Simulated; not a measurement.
# GeSi6O16 at 4 levels of theory: results, times and hardware

The system is a supercell of composition GeSi6O16 with a charge of −4 per cell. A run at the HSE06 level (23 atoms, 1×1×1 shifted k mesh) needed 10 s, on 8 threads of an Intel Xeon Platinum 8259CL (Cascade Lake). Every run below took under a minute.

Cell: 23 atoms, edges of 8.726, 8.726 and 7.186 Å, angles of 65.7°, 65.7° and 48.6°, 15.93 Å³ per atom. Single points with forces, computed with an electronic-structure code. Settings: no spin polarisation. Each run used 8 threads of an Intel Xeon Platinum 8259CL (Cascade Lake).

| Method | Basis | k mesh | Gap (eV) | Largest force (eV/Å) | Wall time |
| --- | --- | --- | --- | --- | --- |
| LDA | PAW (an earlier set), 420 eV | 1×1×1 shifted | 3.77 | 0.854 | 1.7 s |
| PBE | PAW (an earlier set), 420 eV | 2×2×2 shifted | 3.92 | 0.050 | 3.2 s |
| r²SCAN | PAW (an earlier set), 500 eV | 1×1×1 shifted | 4.48 | 0.716 | 3.0 s |
| HSE06 | PAW (an earlier set), 420 eV | 1×1×1 shifted | 5.66 | 0.928 | 10 s |

At the same numerical settings on the same kind of machine, HSE06 took about 6.1 times as long as LDA. No ratio to LDA is drawn for r²SCAN, since the runs differ in settings. From LDA to HSE06 the gap goes from 3.77 to 5.66 eV.

The HSE06 run was launched with `dft run input.yaml --threads 8 --pin off --max-ram 18841MiB --backend cpu --events-out ev --progress --plain --runs-dir out`.

Times are wall-clock times, each measured once on a shared host, where other jobs can slow it. The times of the program are those of a development build of December 2026. Gaps lie between the cell's highest filled and lowest empty level on the k mesh. The 1×1×1 mesh is coarse, and a denser one would cost more. The results hold for the settings shown, and need not be converged.
